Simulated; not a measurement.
# Timings for MnSb2: PBEsol and r²SCAN

The system is a crystal of composition MnSb2. A relaxation of cell and atoms at the r²SCAN level (6 atoms, 8×6×10 k mesh) finished in 14 min, on 1 thread of an AMD EPYC 9R45 (Zen 5).

Starting cell: 6 atoms, space group Pnnm, edges of 5.335, 6.464 and 3.961 Å, angles of 90°, 22.76 Å³ per atom. Relaxation of cell and atoms, run with an electronic-structure code. Further output: populations. Settings: plane waves to 500 eV with PAW; an 8×6×10 k mesh; spin-polarised. r²SCAN took 14 min on 1 thread of an AMD EPYC 9R45 (Zen 5). Result: relaxed volume 24.70 Å³/atom, no gap, net moment 6.49 μB.

Another cell: 6 atoms, space group Pnnm, edges of 5.280, 6.433 and 3.927 Å, angles of 90°, 22.23 Å³ per atom. Single point with forces, stress and populations, run with an electronic-structure code. Settings: plane waves to 420 eV with PAW; a 4×4×4 k mesh; spin-polarised. PBEsol took 53 s on 1 thread of an Arm Neoverse V1. Result: no gap, pressure 0.4 GPa, largest force 0.261 eV/Å, net moment 4.94 μB.

The r²SCAN run was launched with `dft run input.yaml --threads 1 --pin off --max-ram 2560MiB --backend cpu --events-out ev --progress --plain --runs-dir out`.

Each time is the wall time of a single run on a shared host, where other jobs can slow it. The program was a development build of December 2026, and later builds may differ in speed. With spin, its times can include a search for a lower state. Some runs may not have reached the lowest state. The results hold for the settings shown, and need not be converged.
